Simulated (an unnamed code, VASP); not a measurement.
# The cost of calculations on Cs2KLaF6

The system is a crystal of composition Cs2KLaF6.

Cell: 10 atoms, space group Fm-3m, edges of 6.977 Å, angles of 60°, 24.02 Å³ per atom. Single points with forces, stress, Bader charges and fields on a grid, computed with the unnamed code. Settings: plane waves to 420 eV with PAW; a 6×6×6 k mesh; no spin polarisation. Hardware for each run: 2 threads of an Arm Neoverse N1.

| Method | Gap (eV) | Pressure (GPa) | Largest force (eV/Å) | Wall time |
| --- | --- | --- | --- | --- |
| LDA | 5.71 | −4.1 | 0.286 | 48 s |
| PBE | 6.06 | −0.1 | 0.064 | 48 s |

The cell is the same as above. Single point with forces, stress and fields on a grid, run with VASP 6.6.1. Settings: plane waves to 520 eV with PAW (Cs_sv, F, K_sv, La); a 4×4×4 k mesh; no spin polarisation. r²SCAN result: gap 6.79 eV, pressure −1.6 GPa, largest force 0.087 eV/Å.

Each step of the r²SCAN run was launched with `mpirun -np 1 vasp_std > vasp.out`.

Each time is the wall time of a single run on a host shared with other jobs, which makes it rough. The times of the unnamed code are those of a development build of December 2026. Gaps are read on the k mesh, which can miss the band edges. Results belong to these settings; their convergence is not shown here.
